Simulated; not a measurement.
# What LDA and B2PLYP cost for C2H5ClTe

C2H5ClTe has 9 atoms, and is taken here with a charge of +1 and with spin multiplicity 2. A run at the B2PLYP/def2-SVP level (97 basis functions) took 5.5 s, on 4 threads of an Arm Neoverse V2. Every run below took under ten seconds.

Neighbour distances include: C–Te 2.16 Å, C–Cl 1.79 Å, C–C 1.51 Å, Te–H 1.66 Å. Single point, computed with an electronic-structure code. Settings: def2-SVP (97 functions); unrestricted; core potential. LDA took 0.95 s on 4 threads of an Arm Neoverse V2. Result: energy −804.27131 hartree.

Another geometry was used too. Neighbour distances include: C–Te 2.13 Å, C–Cl 1.76 Å, C–C 1.55 Å, Te–H 1.69 Å. The geometry need not be a minimum. Single point with forces, computed with an electronic-structure code. Settings: def2-SVP (97 functions); unrestricted; core potential. B2PLYP (11 frozen orbitals) took 5.5 s on 4 threads of an Arm Neoverse V2. Result: energy −806.37306 hartree.

The B2PLYP run was launched with `dft run in.yaml --threads 4 --pin off --events-out ev --progress --plain --max-ram 10444MiB`.

Times are wall-clock times, each measured once on a host shared with other jobs, which makes it rough. The program was a development build of December 2026, and later builds may differ in speed. Unless noted, its times include a search for a lower state from other starts. Results belong to these settings; their convergence is not shown here.
